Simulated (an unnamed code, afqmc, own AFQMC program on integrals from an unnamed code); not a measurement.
What PBE and CCSD(T) cost for C2H8N2Y

C2H8N2Y has 13 atoms, and is taken here as neutral and with spin multiplicity 4, which need not be its ground state. A run at the CCSD(T)/def2-TZVPP level (292 basis functions) finished in 4.3 min in the unnamed code, on one NVIDIA H100 GPU and 1 thread of an AMD EPYC 7R13 (Zen 3).

Neighbour distances: Y–N 2.13 to 2.40 Å, C–N 1.43 Å, N–H 1.02 Å, C–H 1.10 to 1.11 Å. Single points, computed with the unnamed code. Settings: unrestricted; core potential. Each run used one NVIDIA H100 GPU and 1 thread of an AMD EPYC 7R13 (Zen 3).

Method   Basis                       Energy (hartree)  Correlation energy (hartree)  Wall time  Notes
PBE      def2-TZVP (212 functions)   −228.59440        –                             4.8 s
r²SCAN   def2-TZVP (212 functions)   −228.74294        –                             8.5 s
B3LYP    def2-TZVP (212 functions)   −228.85639        –                             4.5 s
PBE0     def2-TZVP (212 functions)   −228.59439        –                             3.8 s
ωB97M-V  def2-TZVP (212 functions)   −228.64586        –                             9.5 s
B2PLYP   def2-TZVP (212 functions)   −228.51209        –                             8.0 s      8 frozen orbitals
MP2      def2-QZVPP (549 functions)  −228.06316        −0.83985                      22 s       8 frozen orbitals
CCSD(T)  def2-TZVPP (292 functions)  −228.08265        −0.87117                      4.3 min    8 frozen orbitals

No ratio to PBE/def2-TZVP is drawn for the higher levels, because of different settings or searches for a lower state.

The geometry is the same as above. Single point, computed with afqmc (an in-house AFQMC program). Settings: def2-SVP (127 functions); unrestricted; 29 correlated electrons; integrals made beforehand. AFQMC/CISD (phaseless, with the CISD trial state; statistical error 0.74 millihartree) result: energy −227.69969 hartree.

The CCSD(T)/def2-TZVPP run was launched with:
    dft run in.yaml --threads 1 --pin off --events-out ev --progress --plain --max-ram 16896MiB --backend cuda --devices 0, --max-vram 18GiB

Each time is the wall time of a single run on a host shared with other jobs, which makes it rough. Other jobs may have used the GPU too. The unnamed code was a development build of December 2026, and later builds may differ in speed. Unless noted, its times include a search for a lower state from other starts. Results belong to these settings; their convergence is not shown here.
